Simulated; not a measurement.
# What LDA and CCSD(T) cost for C9H15In

C9H15In has 25 atoms, and is taken here as neutral and with spin multiplicity 1. A run at the CCSD(T)/def2-TZVPP level (539 basis functions) took 2.0 min, on one NVIDIA H100 GPU and 4 threads of an AMD EPYC 7R13 (Zen 3). Every run below took under five minutes.

Neighbour distances: In–C 2.19 to 2.61 Å, C–C 1.33 to 1.48 Å, C–H 1.08 to 1.09 Å. Single points, computed with an electronic-structure code. Settings: core potential. Hardware for each run: one NVIDIA H100 GPU and 4 threads of an AMD EPYC 7R13 (Zen 3).

| Method | Basis | Energy (hartree) | Correlation energy (hartree) | HOMO–LUMO gap (eV) | Dipole (D) | Wall time | Notes |
| --- | --- | --- | --- | --- | --- | --- | --- |
| LDA | def2-TZVPP (539 functions) | −538.52642 | – | 3.19 | – | 3.9 s |  |
| revPBE-D4 | def2-TZVPP (539 functions) | −542.17642 | – | 3.26 | – | 3.6 s |  |
| B97M-V | def2-TZVPP (539 functions) | −542.18408 | – | 3.43 | – | 4.2 s |  |
| r²SCAN-D4 | def2-TZVPP (539 functions) | −542.02459 | – | 3.55 | 1.23 | 4.1 s | also forces |
| BHLYP-D4 | def2-TZVPP (539 functions) | −541.88318 | – | 6.46 | – | 5.0 s |  |
| HSE06-D4 | def2-TZVPP (539 functions) | −541.72129 | – | 4.19 | – | 6.0 s |  |
| PBE0-D4 | def2-TZVPP (539 functions) | −541.74526 | – | 4.93 | – | 3.0 s |  |
| B2PLYP | def2-TZVPP (539 functions) | −541.61865 | – | – | – | 4.5 s | 13 frozen orbitals |
| MP2 | def2-QZVPP (1045 functions) | −540.88649 | −2.08318 | – | – | 11 s | 13 frozen orbitals |
| RPA@PBE | def2-TZVPP (539 functions) | −541.58187 | −2.90238 | – | – | 7.5 s | 13 frozen orbitals |
| CCSD(T) | def2-TZVPP (539 functions) | −540.73805 | −1.95156 | – | – | 2.0 min | 13 frozen orbitals |

No ratio to LDA/def2-TZVPP is drawn for the higher levels, because of different settings or a GPU on a shared host.

The CCSD(T)/def2-TZVPP run was launched with `dft run in.yaml --threads 4 --pin off --events-out ev --progress --plain --max-ram 46080MiB --backend cuda --devices 0, --max-vram 37GiB`.

Each time is the wall time of a single run on a host shared with other jobs, which makes it rough. Other jobs may have used the GPU too. The times of the program are those of a development build of December 2026. Unless noted, its times include a search for a lower state from other starts. Results belong to these settings; their convergence is not shown here.
